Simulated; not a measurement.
# What PBE and r²SCAN cost for ScGaO3

The system is a periodic cell of composition ScGaO3. A run at the r²SCAN level (30 atoms, 5×5×2 k mesh) needed 1.8 min, on 1 thread of an Intel Xeon Platinum 8488C (Sapphire Rapids).

Cell: 30 atoms, space group P6_3cm, edges of 5.735, 5.735 and 11.532 Å, angles of 90°, 90° and 120°, 10.95 Å³ per atom. Single points with forces and stress, computed with an electronic-structure code. Settings: no spin polarisation.

| Method | Basis | k mesh | Gap (eV) | Pressure (GPa) | Largest force (eV/Å) | Wall time | Hardware | Notes |
| --- | --- | --- | --- | --- | --- | --- | --- | --- |
| PBE | PAW, 420 eV | 6×6×2 | 3.35 | 4.3 | 0.208 | 8.4 s | 4 threads, Intel Xeon 6975P-C (Granite Rapids) |  |
| r²SCAN | PAW, 500 eV | 5×5×2 | 3.88 | −1.6 | 0.030 | 1.8 min | 1 thread, Intel Xeon Platinum 8488C (Sapphire Rapids) | also populations and field gradients |

No ratio is drawn from the two times, since the runs differ in hardware and settings.

The r²SCAN run was launched with `dft run input.yaml --threads 1 --pin off --max-ram 2560MiB --backend cpu --events-out ev --progress --plain --runs-dir out`.

Each time is the wall time of a single run on a shared host, where other jobs can slow it. The program was a development build of December 2026, and later builds may differ in speed. Gaps are read on the k mesh, which can miss the band edges. The results hold for the settings shown, and need not be converged.
